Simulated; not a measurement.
# C12H16W: results and run times by method

C12H16W has 29 atoms, and is taken here with a charge of −1 and with spin multiplicity 2. A run at the PBE0-D4/def2-TZVP level (508 basis functions) took 6.0 s, on one NVIDIA H100 GPU and 2 threads of an AMD EPYC 7R13 (Zen 3).

Neighbour distances: W–C 2.23 to 2.39 Å, C–C 1.43 to 1.50 Å, W–H 1.71 Å, C–H 1.10 to 1.11 Å. Single points, computed with an electronic-structure code. Settings: def2-TZVP (508 functions); unrestricted; no search from other starts; density fitting; core potential. Each run used one NVIDIA H100 GPU and 2 threads of an AMD EPYC 7R13 (Zen 3).

| Method | Energy (hartree) | Wall time | Notes |
| --- | --- | --- | --- |
| PBE-D4 | −533.62114 | 4.9 s | started from an earlier run |
| revPBE-D4 | −534.20486 | 6.0 s | started from an earlier run |
| r²SCAN-D4 | −533.92855 | 9.0 s | started from an earlier run |
| CAM-B3LYP-D4 | −533.82923 | 7.5 s | started from an earlier run |
| LC-ωPBE | −533.83277 | 7.5 s | started from an earlier run |
| PBE0-D4 | −533.61701 | 6.0 s |  |

No ratio to PBE-D4 is drawn for the higher levels, because of different settings or a start from an earlier run. The highest filled level lies above zero in at least one run, where the extra charge is then held only by the finite basis.

The PBE0-D4 run was launched with `dft run in.yaml --threads 2 --pin off --events-out ev --progress --plain --max-ram 32768MiB --backend cuda --devices 0, --max-vram 18GiB`.

Each time is the wall time of a single run on a shared host, where other jobs can slow it. Other jobs may have used the GPU too. The program was a development build of December 2026, and later builds may differ in speed. The results hold for the settings shown, and need not be converged.
